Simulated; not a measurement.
# Timings for C2H4ClFSi: B3LYP5 and MP2

C2H4ClFSi (SMILES FC1(Cl)C[SiH2]1) has 9 atoms, and is taken here as neutral and with spin multiplicity 3, which need not be its ground state. A run at the MP2/def2-mTZVPP level (136 basis functions) finished in 6.0 s, on 4 threads of an Arm Neoverse V2. Every run below took under ten seconds.

Neighbour distances include: C–Cl 1.76 Å, Si–C 1.87 Å, C–F 1.36 Å, C–C 1.52 Å. Single points with forces, computed with an electronic-structure code. Settings: unrestricted. Each one ran with 4 threads of an Arm Neoverse V2.
- B3LYP5 (6-31G, 61 functions): 1.9 s; energy −927.59151 hartree, dipole 1.78 D
- MP2 (def2-mTZVPP, 136 functions; 13 frozen orbitals): 6.0 s; energy −926.50993 hartree, correlation energy −0.74314 hartree

No ratio is drawn from the two times, since the runs differ in settings.

The MP2/def2-mTZVPP run was launched with `dft run in.yaml --threads 4 --pin off --events-out ev --progress --plain --max-ram 10444MiB`.

Each time is the wall time of a single run on a shared host, where other jobs can slow it. The times of the program are those of a development build of December 2026. Unless noted, its times include a search for a lower state from other starts. Results belong to these settings; their convergence is not shown here.
